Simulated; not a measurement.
ReHO3: results and run times by method

ReHO3 has 5 atoms, and is taken here as neutral and with spin multiplicity 1. A run at the CCSD(T)/def2-TZVPP level (163 basis functions) took 35 s, on 4 threads of an Arm Neoverse V2, building on an earlier run. Every run below took under a minute.

Neighbour distances: Re–O 1.72 Å, Re–H 1.68 Å. Single points, computed with an electronic-structure code. Settings: core potential. Hardware for each run: 4 threads of an Arm Neoverse V2.

Method             Basis                        Energy (hartree)  Correlation energy (hartree)  HOMO–LUMO gap (eV)  Dipole (D)  Wall time  Notes
PBE-D4             def2-TZVP (139 functions)    −304.62772        –                             4.04                –           0.70 s     no search from other starts; started from an earlier run
r²SCAN-D3(BJ)-ATM  def2-mTZVPP (113 functions)  −304.68250        –                             –                   1.50        3.2 s      also forces
HF                 def2-TZVP (139 functions)    −302.78026        –                             13.91               –           0.40 s     no search from other starts; started from an earlier run
B3LYP-D4           def2-TZVP (139 functions)    −304.80044        –                             5.95                –           0.90 s     no search from other starts; started from an earlier run
PBE0-D4            def2-TZVP (139 functions)    −304.51315        –                             6.46                –           0.85 s     no search from other starts; started from an earlier run
r²SCAN0-D4         def2-TZVP (139 functions)    −304.57866        –                             6.74                –           1.8 s      no search from other starts; started from an earlier run
B2PLYP             def2-TZVP (139 functions)    −304.50277        –                             –                   –           1.7 s      3 frozen orbitals; no search from other starts; started from an earlier run
MP2                def2-TZVP (139 functions)    −304.06313        −1.28287                      –                   –           0.80 s     3 frozen orbitals; no search from other starts; started from an earlier run
RPA@PBE            def2-TZVP (139 functions)    −304.41914        −1.71878                      –                   –           1.6 s      3 frozen orbitals; no search from other starts; started from an earlier run
CCSD(T)            def2-TZVPP (163 functions)   −304.12680        −1.33496                      –                   –           35 s       3 frozen orbitals; no search from other starts; started from an earlier run

No ratio to PBE-D4/def2-TZVP is drawn for the higher levels, because of different settings or a start from an earlier run.

The CCSD(T)/def2-TZVPP run was launched with:
    dft run in.yaml --threads 4 --pin off --events-out ev --progress --plain --max-ram 3916MiB

Times are wall-clock times, each measured once on a host shared with other jobs, which makes it rough. The times of the program are those of a development build of December 2026. Unless noted, its times include a search for a lower state from other starts. The results hold for the settings shown, and need not be converged.
